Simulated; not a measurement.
C4H10AlB at 2 levels of theory: results, times and hardware

C4H10AlB has 16 atoms, and is taken here as neutral and with spin multiplicity 1. A run at the r²SCAN-D4/def2-SVP level (138 basis functions) finished in 2.2 s, on 4 threads of an Arm Neoverse V1.

Neighbour distances include: Al–C 2.07 Å, Al–B 2.34 Å, C–C 1.50 Å, B–C 1.51 Å. Single points, computed with an electronic-structure code. Each run used 4 threads of an Arm Neoverse V1.

Method     Basis                     Energy (hartree)  Wall time  Notes
r²SCAN-D4  def2-SVP (138 functions)  −425.29059        2.2 s      no search from other starts
HF         STO-3G (44 functions)     −418.77297        0.18 s

No cost ratio is given, since the runs differ in settings.

The r²SCAN-D4/def2-SVP run was launched with:
    dft run input.yaml --threads 4 --pin off --max-ram 7830MiB --events-out events.jsonl --progress --plain --runs-dir runs

Times are wall-clock times, each measured once on a shared host, where other jobs can slow it. The program was a development build of December 2026, and later builds may differ in speed. Unless noted, its times include a search for a lower state from other starts. The results hold for the settings shown, and need not be converged.
